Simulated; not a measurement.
# C3H4CaLi at 2 levels of theory: results, times and hardware

C3H4CaLi (SMILES [CH]12[LiH]34<-[CH]15[CH]3[Ca]245) has 9 atoms, and is taken here as neutral and with spin multiplicity 2. A run at the r²SCAN-D4/def2-SVP level (95 basis functions) took 5.4 s, on 2 threads of an Arm Neoverse V1. Every run below took under ten seconds.

Neighbour distances include: Ca–C 2.28 to 2.60 Å, Li–Ca 2.88 Å, C–C 1.39 Å, Li–C 2.15 to 2.33 Å. Single points, run with an electronic-structure code. Settings: unrestricted. Hardware for each run: 2 threads of an Arm Neoverse V1.
- r²SCAN-D4 (def2-SVP, 95 functions; no search from other starts): 5.4 s; energy −801.40355 hartree
- HF (STO-3G, 37 functions): 0.84 s; energy −791.66702 hartree

No cost ratio is given, since the runs differ in settings. ⟨S²⟩ of the unrestricted determinant reaches 1.10, against 0.75 for a pure spin state.

The r²SCAN-D4/def2-SVP run was launched with `dft run input.yaml --threads 2 --pin off --max-ram 4350MiB --events-out events.jsonl --progress --plain --runs-dir runs`.

Times are wall-clock times, each measured once on a host shared with other jobs, which makes it rough. The program was a development build of December 2026, and later builds may differ in speed. Unless noted, its times include a search for a lower state from other starts. Results belong to these settings; their convergence is not shown here.
